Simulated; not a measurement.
# C2H7OSb at 8 levels of theory: results, times and hardware

C2H7OSb (SMILES C[CH2][SbH][OH]) has 11 atoms, and is taken here as neutral and with spin multiplicity 1. A run at the CCSD(T)/def2-TZVPP level (241 basis functions) finished in 3.5 min, on 4 threads of an Arm Neoverse V1. Every run below took under five minutes.

Neighbour distances include: Sb–O 1.98 Å, C–Sb 2.15 Å, C–C 1.52 Å, Sb–H 1.72 Å. Single points, computed with an electronic-structure code. Settings: core potential. Each one ran with 4 threads of an Arm Neoverse V1.

| Method | Basis | Energy (hartree) | Correlation energy (hartree) | HOMO–LUMO gap (eV) | Dipole (D) | Wall time | Notes |
| --- | --- | --- | --- | --- | --- | --- | --- |
| PBE-D4 | def2-TZVPP (241 functions) | −395.77757 | – | 4.16 | 1.36 | 2.5 s | also forces |
| r²SCAN-D4 | def2-TZVPP (241 functions) | −395.97796 | – | 4.66 | 1.39 | 4.5 s | also forces |
| B3LYP-D4 | def2-TZVPP (241 functions) | −396.07358 | – | 5.58 | 1.53 | 4.5 s | also forces |
| PBE0-D4 | def2-TZVPP (241 functions) | −395.80099 | – | 6.00 | – | 2.9 s |  |
| ωB97X-V | def2-TZVPP (241 functions) | −395.90263 | – | 10.11 | – | 8.0 s |  |
| B2PLYP | def2-TZVPP (241 functions) | −395.63358 | – | – | – | 6.0 s | 7 frozen orbitals |
| MP2 | def2-QZVPP (463 functions) | −395.24559 | −1.23906 | – | – | 22 s | 7 frozen orbitals |
| CCSD(T) | def2-TZVPP (241 functions) | −395.00970 | −1.01385 | – | – | 3.5 min | 7 frozen orbitals |

At the same numerical settings on the same kind of machine, r²SCAN-D4/def2-TZVPP took about 1.8 times as long as PBE-D4/def2-TZVPP, and B3LYP-D4/def2-TZVPP about 1.8 times. No ratio to PBE-D4/def2-TZVPP is drawn for the other higher levels, since the runs differ in settings.

The CCSD(T)/def2-TZVPP run was launched with `dft run in.yaml --threads 4 --pin off --events-out ev --progress --plain --max-ram 10444MiB`.

Each time is the wall time of a single run on a shared host, where other jobs can slow it. The program was a development build of December 2026, and later builds may differ in speed. Unless noted, its times include a search for a lower state from other starts. The results hold for the settings shown, and need not be converged.
